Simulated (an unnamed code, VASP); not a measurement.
# HO4I: results and run times by method

The system is a crystal of composition HO4I. A relaxation of cell and atoms at the r²SCAN+rVV10 level (6 atoms, 8×8×8 k mesh) took 3.5 min in the unnamed code, on 2 threads of an Intel Xeon Platinum 8259CL (Cascade Lake).

Starting cell: 6 atoms, space group I4, edges of 4.634 Å, angles of 121.4°, 121.4° and 87.6°, 11.48 Å³ per atom. Relaxation of cell and atoms, computed with the unnamed code. Settings: plane waves to 500 eV with PAW; an 8×8×8 k mesh; no spin polarisation. r²SCAN+rVV10 took 3.5 min on 2 threads of an Intel Xeon Platinum 8259CL (Cascade Lake). Result: relaxed volume 11.61 Å³/atom, no gap.

Another cell: 6 atoms, space group I4, edges of 4.633 Å, angles of 121.3°, 121.3° and 87.7°, 11.47 Å³ per atom. Single point with forces and stress, run with VASP 6.6.1. Settings: plane waves to 600 eV with PAW (H, I, O); a 6×6×6 k mesh; no spin polarisation; PBEsol. Result: no gap, pressure −0.4 GPa, largest force 0.009 eV/Å.

The r²SCAN+rVV10 run was launched with `dft run input.yaml --threads 2 --pin off --max-ram 2211MiB --backend cpu --events-out ev --progress --plain --runs-dir out`.

Times are wall-clock times, each measured once on a shared host, where other jobs can slow it. The unnamed code was a development build of December 2026, and later builds may differ in speed. The results hold for the settings shown, and need not be converged.
